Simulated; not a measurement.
# The cost of calculations on C5H14NNb

C5H14NNb has 21 atoms, and is taken here with a charge of +1 and with spin multiplicity 2. A run at the PBE0-D4/def2-TZVP level (310 basis functions) finished in 96 s, on 4 threads of an Arm Neoverse V2.

Neighbour distances include: Nb–N 1.75 Å, Nb–C 2.16 Å, C–N 1.42 Å, C–C 1.53 Å. Single points, run with an electronic-structure code. Settings: def2-TZVP (310 functions); unrestricted; no search from other starts; core potential. Each one ran with 4 threads of an Arm Neoverse V2.

| Method | Energy (hartree) | Wall time | Notes |
| --- | --- | --- | --- |
| PBE-D4 | −310.19256 | 23 s | started from an earlier run |
| r²SCAN-D4 | −310.38030 | 77 s | started from an earlier run |
| PBE0-D4 | −310.17387 | 96 s |  |

No ratio to PBE-D4 is drawn for r²SCAN-D4 or PBE0-D4, because of different settings or a start from an earlier run.

The PBE0-D4 run was launched with `dft run in.yaml --threads 4 --pin off --events-out ev --progress --plain --max-ram 4787MiB`.

Times are wall-clock times, each measured once on a shared host, where other jobs can slow it. The times of the program are those of a development build of December 2026. The results hold for the settings shown, and need not be converged.
